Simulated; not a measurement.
What HF and r²SCAN cost for Si2H2TeF

Si2H2TeF (SMILES F[SiH2][Si]#[Te+]) has 6 atoms, and is taken here with a charge of +1 and with spin multiplicity 1. A run at the r²SCAN-D4/def2-SVP level (86 basis functions) finished in 1.4 s, on 1 thread of an Intel Xeon 6975P-C (Granite Rapids).

Neighbour distances: Si–Te 2.34 Å, Si–Si 2.41 Å, Si–F 1.59 Å, Si–H 1.46 Å. Single points, computed with an electronic-structure code. Each one ran with 1 thread of an Intel Xeon 6975P-C (Granite Rapids).

Method     Basis                    Energy (hartree)  HOMO–LUMO gap (eV)  Wall time  Notes
r²SCAN-D4  def2-SVP (86 functions)  −947.55135        2.71                1.4 s      no search from other starts; core potential
HF         STO-3G (52 functions)    −7217.36106       –                   0.42 s

No cost ratio is given, since the runs differ in settings.

The r²SCAN-D4/def2-SVP run was launched with:
    dft run input.yaml --threads 1 --pin off --max-ram 2610MiB --events-out events.jsonl --progress --plain --runs-dir runs

Times are wall-clock times, each measured once on a shared host, where other jobs can slow it. The program was a development build of December 2026, and later builds may differ in speed. Unless noted, its times include a search for a lower state from other starts. The results hold for the settings shown, and need not be converged.
